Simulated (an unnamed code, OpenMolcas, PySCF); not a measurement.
# The cost of calculations on SiCl2

SiCl2 has 3 atoms, and is taken here with a charge of +1 and with spin multiplicity 2. A run at the CCSD(T)/def2-TZVPP level (126 basis functions) took 21 s in the unnamed code, on 1 thread of an Arm Neoverse V1.

Neighbour distances: Si–Cl 1.99 Å. Single points, computed with the unnamed code. Settings: def2-TZVPP (126 functions); unrestricted. Each run used 1 thread of an Arm Neoverse V1.

| Method | Energy (hartree) | Correlation energy (hartree) | Wall time | Notes |
| --- | --- | --- | --- | --- |
| BLYP | −1209.65591 | – | 3.9 s |  |
| PBE | −1209.13322 | – | 3.6 s |  |
| r²SCAN | −1209.56550 | – | 11 s |  |
| HF | −1207.71954 | – | 3.9 s |  |
| B3LYP | −1209.69470 | – | 5.7 s |  |
| PBE0-D4 | −1209.22863 | – | 5.7 s |  |
| ωB97M-V | −1209.58908 | – | 18 s |  |
| B2PLYP | −1209.27245 | – | 7.5 s | 15 frozen orbitals |
| MP2 | −1208.16310 | −0.44356 | 3.3 s | 15 frozen orbitals |
| RPA@PBE | −1208.43290 | −0.75825 | 6.6 s | 15 frozen orbitals |
| CCSD(T) | −1208.22280 | −0.50325 | 21 s | 15 frozen orbitals |

No ratio to PBE is drawn for the higher levels, because of different settings or searches for a lower state. MP2 gives 88 % of the correlation energy of CCSD(T).

Another geometry was used too. Neighbour distances: Si–Cl 2.08 Å. Single points, computed with PySCF 2.14.0. Settings: STO-6G (27 functions); unrestricted. Hardware for each run: 1 thread of an Arm Neoverse V2.

| Method | Energy (hartree) | Correlation energy (hartree) | Notes |
| --- | --- | --- | --- |
| PBE | −1204.86860 | – |  |
| r²SCAN | −1205.40037 | – |  |
| PBE0 | −1205.02395 | – |  |
| B2PLYP | −1204.95032 | – | 15 frozen orbitals |
| MP2 | −1203.69403 | −0.04732 | 15 frozen orbitals |
| CISD | −1203.70916 | −0.06245 | 15 frozen orbitals |
| CCSD(T) | −1203.71447 | −0.06775 | 15 frozen orbitals |
| CCSDT | −1203.71593 | −0.06921 | 15 frozen orbitals |

CCSDT lies 1.46 millihartree below CCSD(T).

Another geometry was used too. Neighbour distances: Si–Cl 2.05 Å. Single points, run with OpenMolcas 26.06. Settings: STO-3G (27 functions). Hardware for each run: 1 thread of an Intel Xeon 6975P-C (Granite Rapids).

| Method | Energy (hartree) | Notes |
| --- | --- | --- |
| PBE | −1195.70772 | unrestricted |
| r²SCAN | −1196.23522 | unrestricted |
| HF | −1194.55190 | unrestricted |
| PBE0 | −1195.88234 | unrestricted |
| CCSD | −1194.61402 | 15 frozen orbitals; restricted open-shell |

The CCSD(T)/def2-TZVPP run was launched with `dft run input.yaml --threads 1 --pin off --max-ram 3480MiB --events-out events.jsonl --progress --plain --runs-dir runs`.

Times are wall-clock times, each measured once on a host shared with other jobs, which makes it rough. The unnamed code was a development build of December 2026, and later builds may differ in speed. Unless noted, its times include a search for a lower state from other starts. The results hold for the settings shown, and need not be converged.
